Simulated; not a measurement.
What PBE and CCSD(T) cost for H2S

H2S has 3 atoms, and is taken here with a charge of −1 and with spin multiplicity 2. A run at the CCSD(T)/def2-TZVPP level (70 basis functions) finished in 1.6 s, on 1 thread of an Arm Neoverse V1.

Neighbour distances: S–H 1.35 Å. No bond of normal length joins HS and H, which come within 2.18 Å. Single points, run with an electronic-structure code. Settings: def2-TZVPP (70 functions); unrestricted. Each one ran with 1 thread of an Arm Neoverse V1.

Method   Energy (hartree)  Correlation energy (hartree)  Wall time  Notes
PBE      −399.17243        –                             0.90 s
SVWN5    −397.95628        –                             0.44 s
r²SCAN   −399.32088        –                             1.9 s
HF       −398.62958        –                             0.32 s
B3LYP    −399.37289        –                             0.97 s
PBE0-D4  −399.20512        –                             0.92 s
ωB97M-V  −399.31008        –                             3.3 s
B2PLYP   −399.21277        –                             1.6 s      5 frozen orbitals
MP2      −398.82990        −0.20032                      0.38 s     5 frozen orbitals
RPA@PBE  −398.98226        −0.36874                      1.1 s      5 frozen orbitals
CCSD(T)  −398.86270        −0.23312                      1.6 s      5 frozen orbitals

No ratio to PBE is drawn for the higher levels, because of different settings or searches for a lower state. MP2 gives 86 % of the correlation energy of CCSD(T).

The CCSD(T) run was launched with:
    dft run molecule.yaml --threads 1 --pin off --max-ram 3480MiB --events-out events.jsonl --progress --plain --runs-dir runs

Times are wall-clock times, each measured once on a host shared with other jobs, which makes it rough. The times of the program are those of a development build of December 2026. Unless noted, its times include a search for a lower state from other starts. The results hold for the settings shown, and need not be converged.
